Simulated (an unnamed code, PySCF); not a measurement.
# The cost of calculations on BiBr3

BiBr3 (SMILES [Br][Bi]([Br])[Br]) has 4 atoms, and is taken here as neutral and with spin multiplicity 1. A run at the CCSD(T)/def2-TZVPP level (194 basis functions) needed 13 s in the unnamed code, on one NVIDIA H100 GPU and 2 threads of an AMD EPYC 7R13 (Zen 3).

Neighbour distances: Bi–Br 2.58 Å. Single points, computed with the unnamed code. Settings: core potential.

| Method | Basis | Energy (hartree) | Correlation energy (hartree) | HOMO–LUMO gap (eV) | Dipole (D) | Wall time | Hardware | Notes |
| --- | --- | --- | --- | --- | --- | --- | --- | --- |
| LDA | def2-TZVPP (194 functions) | −7926.31499 | – | 3.78 | – | 2.4 s | 2 threads, AMD EPYC 7R13 (Zen 3) |  |
| revPBE-D4 | def2-TZVPP (194 functions) | −7936.68296 | – | 3.90 | – | 4.1 s | 2 threads, AMD EPYC 7R13 (Zen 3) |  |
| B97M-V | def2-TZVPP (194 functions) | −7935.86344 | – | 4.44 | – | 14 s | 2 threads, AMD EPYC 7R13 (Zen 3) |  |
| r²SCAN-D4 | def2-TZVPP (194 functions) | −7937.31528 | – | 4.34 | 3.32 | 8.5 s | 2 threads, AMD EPYC 7R13 (Zen 3) | also forces |
| HSE06-D4 | def2-TZVPP (194 functions) | −7936.38312 | – | 4.94 | – | 6.5 s | 2 threads, AMD EPYC 7R13 (Zen 3) |  |
| PBE0-D4 | def2-TZVPP (194 functions) | −7936.37002 | – | 5.68 | – | 7.0 s | 2 threads, AMD EPYC 7R13 (Zen 3) |  |
| r²SCAN0-D4 | def2-TZVPP (194 functions) | −7937.24901 | – | 5.97 | – | 10 s | 2 threads, AMD EPYC 7R13 (Zen 3) |  |
| B2PLYP | def2-TZVPP (194 functions) | −7935.87567 | – | – | – | 9.5 s | 2 threads, AMD EPYC 7R13 (Zen 3) | 31 frozen orbitals |
| MP2 | def2-QZVPP (349 functions) | −7933.43000 | −2.32793 | – | – | 9.0 s | 1 × NVIDIA H100 + 2 threads, AMD EPYC 7R13 (Zen 3) | 31 frozen orbitals |
| RPA@PBE | def2-TZVPP (194 functions) | −7932.61465 | −1.73287 | – | – | 8.0 s | 2 threads, AMD EPYC 7R13 (Zen 3) | 31 frozen orbitals |
| CCSD(T) | def2-TZVPP (194 functions) | −7932.21660 | −1.26565 | – | – | 13 s | 1 × NVIDIA H100 + 2 threads, AMD EPYC 7R13 (Zen 3) | 31 frozen orbitals |

On like hardware and at like settings, B2PLYP/def2-TZVPP took about 1.5 times as long as HSE06-D4/def2-TZVPP. No ratio to HSE06-D4/def2-TZVPP is drawn for MP2/def2-QZVPP, RPA@PBE/def2-TZVPP or CCSD(T)/def2-TZVPP, because of different hardware or settings or possibly different loads on the hosts.

Another geometry was used too. Neighbour distances: Bi–Br 2.64 Å. Single points with forces, computed with PySCF 2.14.0. Settings: Bi def2-SVP with ECP60, Br def2-SVP (122 functions); density fitting; started from an earlier run. Each run used 2 threads of an Intel Xeon Platinum 8488C (Sapphire Rapids).

| Method | Energy (hartree) | HOMO–LUMO gap (eV) | Dipole (D) |
| --- | --- | --- | --- |
| revPBE | −7935.71796 | 3.42 | 3.33 |
| TPSS | −7935.97888 | 3.55 | 3.43 |
| HF | −7929.98565 | 10.43 | 4.19 |
| B3LYP | −7936.45333 | 4.74 | 3.48 |

No ratio to revPBE is drawn for TPSS or B3LYP, because of a start from an earlier run.

The CCSD(T)/def2-TZVPP run was launched with `dft run in.yaml --threads 2 --pin off --events-out ev --progress --plain --max-ram 22528MiB --backend cuda --devices 0, --max-vram 18GiB`.

Times are wall-clock times, each measured once on a host shared with other jobs, which makes it rough. Other jobs may have used the GPU too. The unnamed code was a development build of December 2026, and later builds may differ in speed. Unless noted, its times include a search for a lower state from other starts. Results belong to these settings; their convergence is not shown here.
